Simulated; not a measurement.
# How long does HSE06 take for LiAl47N48H?

The system is a supercell of composition LiAl47N48H with a charge of −1 per cell. A run at the HSE06 level (97 atoms, 1×1×1 shifted k mesh) finished in 49 s, on 8 threads of an AMD EPYC 9R45 (Zen 5), building on an earlier run. Every run below took under a minute.

Cell: 97 atoms, edges of 10.842, 10.842 and 10.035 Å, angles of 90°, 90° and 120°, 10.53 Å³ per atom. Single points with forces, computed with an electronic-structure code. Settings: no spin polarisation. Each one ran with 8 threads of an AMD EPYC 9R45 (Zen 5).

| Method | Basis | k mesh | Gap (eV) | Largest force (eV/Å) | Wall time | Notes |
| --- | --- | --- | --- | --- | --- | --- |
| PBE | PAW (an earlier set), 420 eV | 2×2×2 shifted | 4.20 | 0.018 | 14 s | started from an earlier run; also populations and analysis of states |
| r²SCAN | PAW (an earlier set), 500 eV | 1×1×1 shifted | 5.23 | 0.407 | 6.0 s |  |
| HSE06 | PAW (an earlier set), 420 eV | 1×1×1 shifted | 6.01 | 0.502 | 49 s | started from an earlier run; also populations and analysis of states |

No ratio to PBE is drawn for r²SCAN or HSE06, since the runs differ in settings.

The HSE06 run was launched with `dft run input.yaml --threads 8 --pin off --max-ram 18841MiB --backend cpu --events-out ev --progress --plain --runs-dir out`.

Each time is the wall time of a single run on a host shared with other jobs, which makes it rough. The program was a development build of December 2026, and later builds may differ in speed. Gaps lie between the cell's highest filled and lowest empty level on the k mesh. The results hold for the settings shown, and need not be converged.
